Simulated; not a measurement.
# What HF and r²SCAN cost for C4H6O3Se

C4H6O3Se (SMILES O=C1OCC[Se]CO1) has 14 atoms, and is taken here as neutral and with spin multiplicity 1. A run at the r²SCAN-D4/def2-SVP level (160 basis functions) needed 3.6 s, on 4 threads of an Arm Neoverse V1. Every run below took under ten seconds.

Neighbour distances: C–Se 1.98 Å, C–O 1.19 to 1.43 Å, C–C 1.52 Å, C–H 1.09 to 1.10 Å. Single points, run with an electronic-structure code. Each one ran with 4 threads of an Arm Neoverse V1.

| Method | Basis | Energy (hartree) | Wall time | Notes |
| --- | --- | --- | --- | --- |
| r²SCAN-D4 | def2-SVP (160 functions) | −2782.46510 | 3.6 s | no search from other starts |
| HF | STO-3G (59 functions) | −2748.19325 | 0.66 s |  |

No ratio is drawn from the two times, since the runs differ in settings.

The r²SCAN-D4/def2-SVP run was launched with `dft run input.yaml --threads 4 --pin off --max-ram 7830MiB --events-out events.jsonl --progress --plain --runs-dir runs`.

Each time is the wall time of a single run on a shared host, where other jobs can slow it. The times of the program are those of a development build of December 2026. Unless noted, its times include a search for a lower state from other starts. Results belong to these settings; their convergence is not shown here.
